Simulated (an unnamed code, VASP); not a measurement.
What PBE and HSE06 cost for Li

The system is a periodic cell of composition Li. A run at the HSE06 level (1 atom, 1×1×1 k mesh) finished in 20 min in VASP, with 1 MPI rank on an Intel Xeon Platinum 8124M (Skylake/Cascade Lake).

Cell: 1 atom, edges of 14.000, 14.400 and 14.800 Å, angles of 90°. Single points with populations, computed with VASP 6.6.1. Settings: a 1×1×1 k mesh; spin-polarised; symmetry off.

Method  Basis                Gap (eV)  Net moment (μB)  Wall time  Hardware
PBE     PAW (Li_sv), 520 eV  1.88      1.00             8.1 min    1 MPI rank, Intel Xeon Platinum 8124M (Skylake/Cascade Lake)
r²SCAN  PAW (Li_sv), 720 eV  1.51      1.00             55 min     1 MPI rank, Intel Xeon Platinum 8481C (Sapphire Rapids)
HSE06   PAW (Li_sv), 520 eV  2.31      1.00             20 min     1 MPI rank, Intel Xeon Platinum 8124M (Skylake/Cascade Lake)
PBE0    PAW (Li_sv), 520 eV  3.03      1.00             26 min     1 MPI rank, Intel Xeon Platinum 8124M (Skylake/Cascade Lake)

No ratio to PBE is drawn for r²SCAN, HSE06 or PBE0, because of different hardware or settings or possibly different loads on the hosts. From PBE to HSE06 the gap goes from 1.88 to 2.31 eV. The times of r²SCAN, HSE06 and PBE0 include a first step with PBE, which took 13 min, 5.9 min and 6.8 min.

The cell is the same as above. Single points, computed with the unnamed code. Settings: a 1×1×1 k mesh; spin-polarised; symmetry off. Hardware for each run: 4 threads of an Arm Neoverse V2.

Method   Basis                      Gap (eV)  Net moment (μB)
PBE      PAW (another set), 420 eV  1.88      1.00
r²SCAN   PAW (another set), 500 eV  2.06      1.00
r²SCAN0  PAW (another set), 500 eV  3.07      1.00

No ratio to PBE is drawn for r²SCAN or r²SCAN0, since the runs differ in settings.

Each step of the HSE06 run was launched with:
    mpirun -np 1 vasp_gam > vasp.out

Times are wall-clock times, each measured once on a shared host, where other jobs can slow it. Gaps lie between the cell's highest filled and lowest empty level on the k mesh. Results belong to these settings; their convergence is not shown here.
